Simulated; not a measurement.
# The cost of calculations on CH2Cu

CH2Cu has 4 atoms, and is taken here as neutral and with spin multiplicity 4, which need not be its ground state. A run at the CCSDT(Q)/def2-SVP level (55 basis functions) finished in 37 s, on one NVIDIA H100 GPU and 2 threads of an AMD EPYC 7R13 (Zen 3). Every run below took under a minute.

Neighbour distances: Cu–C 1.84 Å, C–H 1.09 Å. Single points, computed with an electronic-structure code. Settings: def2-SVP (55 functions); unrestricted.

| Method | Energy (hartree) | Correlation energy (hartree) | Wall time | Hardware | Notes |
| --- | --- | --- | --- | --- | --- |
| PBE | −1679.07202 | – | 9.0 s | 1 thread, AMD EPYC 7R13 (Zen 3) |  |
| revPBE | −1679.26775 | – | 7.5 s | 1 thread, AMD EPYC 7R13 (Zen 3) |  |
| r²SCAN | −1679.34876 | – | 12 s | 1 thread, AMD EPYC 7R13 (Zen 3) |  |
| HF | −1677.60016 | – | 2.3 s | 1 thread, AMD EPYC 7R13 (Zen 3) |  |
| B3LYP | −1679.42786 | – | 2.5 s | 1 thread, AMD EPYC 7R13 (Zen 3) |  |
| PBE0 | −1679.08674 | – | 2.6 s | 1 thread, AMD EPYC 7R13 (Zen 3) |  |
| ωB97M-V | −1679.25534 | – | 21 s | 1 thread, AMD EPYC 7R13 (Zen 3) |  |
| B2PLYP | −1678.98361 | – | 3.7 s | 1 thread, AMD EPYC 7R13 (Zen 3) | 10 frozen orbitals |
| RPA@PBE | −1678.12195 | −0.59299 | 9.5 s | 1 thread, AMD EPYC 7R13 (Zen 3) | 10 frozen orbitals |
| CCSD(T) | −1677.96952 | −0.36936 | 9.0 s | 1 thread, AMD EPYC 7R13 (Zen 3) | 10 frozen orbitals |
| CCSDT(Q) | −1677.97067 | −0.37049 | 37 s | 1 × NVIDIA H100 + 2 threads, AMD EPYC 7R13 (Zen 3) | 10 frozen orbitals |

No ratio to PBE is drawn for the higher levels, because of different hardware or searches for a lower state. CCSDT(Q) lies 1.15 millihartree below CCSD(T). The T1 diagnostic reaches 0.065, so coupled cluster is less dependable here than usual.

The CCSDT(Q) run was launched with `dft run in.yaml --threads 2 --pin off --events-out ev --progress --plain --max-ram 24576MiB --backend cuda --devices 0, --max-vram 18GiB`.

Times are wall-clock times, each measured once on a shared host, where other jobs can slow it. Other jobs may have used the GPU too. The program was a development build of December 2026, and later builds may differ in speed. Unless noted, its times include a search for a lower state from other starts. Results belong to these settings; their convergence is not shown here.
